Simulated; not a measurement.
Timings for BeN2H8O10: PBE and r²SCAN

The system is a periodic cell of composition BeN2H8O10. A run at the r²SCAN level (42 atoms, 4×4×4 k mesh) took 3.0 min, on 1 thread of an Arm Neoverse V2. Every run below took under ten minutes.

Starting cell: 42 atoms, space group I-42d, edges of 8.802 Å, angles of 97.2°, 97.2° and 138.4°, 10.08 Å³ per atom. Relaxation of the atoms, computed with an electronic-structure code. Further output: populations and field gradients. Settings: plane waves to 420 eV with PAW; a 4×4×4 k mesh; no spin polarisation. PBE took 7.9 min on 1 thread of an Arm Neoverse V2. Result: gap 3.62 eV.

Cell: 42 atoms, space group I-42d, edges of 8.802 Å, angles of 97.2°, 97.2° and 138.4°, 10.08 Å³ per atom. Single point with forces, stress, populations and field gradients, computed with an electronic-structure code. Settings: plane waves to 500 eV with PAW; a 4×4×4 k mesh; no spin polarisation. r²SCAN took 3.0 min on 1 thread of an Arm Neoverse V2. Result: gap 4.10 eV, pressure −2.6 GPa, largest force 0.667 eV/Å.

The forces show that the atoms are well away from equilibrium.

The r²SCAN run was launched with:
    dft run input.yaml --threads 1 --pin off --max-ram 3072MiB --backend cpu --events-out ev --progress --plain --runs-dir out

Each time is the wall time of a single run on a host shared with other jobs, which makes it rough. The times of the program are those of a development build of December 2026. Gaps are read on the k mesh, which can miss the band edges. Results belong to these settings; their convergence is not shown here.
